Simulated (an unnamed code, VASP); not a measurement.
# Timings for Y3CuSiS7: PBE and r²SCAN

The system is a periodic cell of composition Y3CuSiS7. A run at the r²SCAN level (24 atoms, 4×4×5 k mesh) needed 5.3 min in the unnamed code, on 1 thread of an Arm Neoverse V1.

Cell: 24 atoms, space group P6_3, edges of 9.926, 9.926 and 5.707 Å, angles of 90°, 90° and 120°, 20.29 Å³ per atom. Single points with forces, stress, populations and field gradients, computed with the unnamed code. Settings: a 4×4×5 k mesh; no spin polarisation. Each one ran with 1 thread of an Arm Neoverse V1.
- PBE (plane waves to 420 eV with PAW): 2.1 min; gap 1.82 eV, pressure −0.2 GPa, largest force 0.054 eV/Å
- r²SCAN (plane waves to 500 eV with PAW; also fields on a grid): 5.3 min; gap 2.11 eV, pressure −1.1 GPa, largest force 0.245 eV/Å

No cost ratio is given, since the runs differ in settings.

The cell is the same as above. Single point with forces, stress and field gradients, computed with VASP 6.6.1. Settings: plane waves to 580 eV with PAW (Cu, S, Si, Y_sv); a 3×3×4 k mesh; no spin polarisation; r²SCAN on one NVIDIA H100 GPU and 4 MPI ranks on an AMD EPYC 7R13 (Zen 3). Result: gap 2.06 eV, pressure −1.2 GPa, largest force 0.276 eV/Å.

The r²SCAN (unnamed code) run was launched with `dft run input.yaml --threads 1 --pin off --max-ram 2560MiB --backend cpu --events-out ev --progress --plain --runs-dir out`.

Each time is the wall time of a single run on a shared host, where other jobs can slow it. The times of the unnamed code are those of a development build of December 2026. Gaps are read on the k mesh, which can miss the band edges. Results belong to these settings; their convergence is not shown here.
